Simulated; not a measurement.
# What r²SCAN and CCSD(T) cost for C4H9BO3

C4H9BO3 (SMILES COB1OCC(C)O1) has 17 atoms, and is taken here as neutral and with spin multiplicity 1. A run at the CCSD(T)/def2-SVP level (157 basis functions) finished in 56 s, on 4 threads of an Arm Neoverse V1. Every run below took under a minute.

Neighbour distances: C–O 1.41 to 1.43 Å, B–O 1.35 to 1.38 Å, C–C 1.51 to 1.55 Å, C–H 1.10 to 1.11 Å. Single points, computed with an electronic-structure code. Each run used 4 threads of an Arm Neoverse V1.
- MP2 (def2-TZVPP, 374 functions; 8 frozen orbitals): 11 s; energy −407.76352 hartree, correlation energy −1.46931 hartree
- CCSD(T) (def2-SVP, 157 functions; 8 frozen orbitals): 56 s; energy −407.10106 hartree, correlation energy −1.27835 hartree

No cost ratio is given, since the runs differ in settings.

Another geometry was used too. Neighbour distances: C–O 1.41 to 1.42 Å, B–O 1.34 to 1.38 Å, C–C 1.52 to 1.55 Å, C–H 1.09 to 1.10 Å. Single point, computed with an electronic-structure code. Settings: def2-SVP (157 functions); no search from other starts. r²SCAN-D4 took 2.1 s on 4 threads of an Arm Neoverse V1. Result: energy −407.97013 hartree.

The CCSD(T)/def2-SVP run was launched with `dft run input.yaml --threads 4 --pin off --max-ram 7830MiB --events-out events.jsonl --progress --plain --runs-dir runs`.

Each time is the wall time of a single run on a host shared with other jobs, which makes it rough. The program was a development build of December 2026, and later builds may differ in speed. Unless noted, its times include a search for a lower state from other starts. Results belong to these settings; their convergence is not shown here.
